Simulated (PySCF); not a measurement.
# CH10GeOSi2 at 2 levels of theory: results, times and hardware

CH10GeOSi2 (SMILES [SiH3]C([SiH3])[O][GeH3]) has 15 atoms, and is taken here as neutral and with spin multiplicity 1. An NMR calculation at the PBE0/pcSseg-1 level (173 basis functions) took 45 s in PySCF, on 1 thread of an Arm Neoverse N1. Every run below took under five minutes.

Neighbour distances include: Ge–O 1.79 Å, Si–C 1.90 Å, C–O 1.43 Å, Ge–H 1.53 to 1.54 Å. NMR calculations, computed with PySCF 2.14.0 (with in-house routines). Settings: density fitting. Hardware for each run: 1 thread of an Arm Neoverse N1.
- CAM-B3LYP (pcSseg-2, 361 functions): 3.4 min; mean C shielding 126.6 ppm, mean H shielding 27.14 ppm, HOMO–LUMO gap 9.17 eV
- PBE0 (pcSseg-1, 173 functions; also field gradients): 45 s; mean C shielding 131.9 ppm, mean H shielding 27.04 ppm, HOMO–LUMO gap 7.15 eV

No cost ratio is given, since the runs differ in settings.

Times are wall-clock times, each measured once on a host shared with other jobs, which makes it rough. The results hold for the settings shown, and need not be converged.
